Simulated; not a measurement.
# The cost of calculations on BSiOF

BSiOF has 4 atoms, and is taken here as neutral and with spin multiplicity 1. A run at the r²SCAN-D4/def2-SVP level (60 basis functions) took 2.8 s, on 1 thread of an Intel Xeon at 2.5 GHz (Skylake/Cascade Lake). Every run below took under ten seconds.

Neighbour distances: Si–O 1.59 Å, B–F 1.35 Å, B–O 1.33 Å. Single points, computed with an electronic-structure code. Each run used 1 thread of an Intel Xeon at 2.5 GHz (Skylake/Cascade Lake).

| Method | Basis | Energy (hartree) | Wall time | Notes |
| --- | --- | --- | --- | --- |
| r²SCAN-D4 | def2-SVP (60 functions) | −489.00992 | 2.8 s | no search from other starts |
| HF | STO-3G (24 functions) | −481.75120 | 0.70 s |  |

No ratio is drawn from the two times, since the runs differ in settings.

The r²SCAN-D4/def2-SVP run was launched with `dft run input.yaml --threads 1 --pin off --max-ram 2610MiB --events-out events.jsonl --progress --plain --runs-dir runs`.

Times are wall-clock times, each measured once on a host shared with other jobs, which makes it rough. The program was a development build of December 2026, and later builds may differ in speed. Unless noted, its times include a search for a lower state from other starts. Results belong to these settings; their convergence is not shown here.
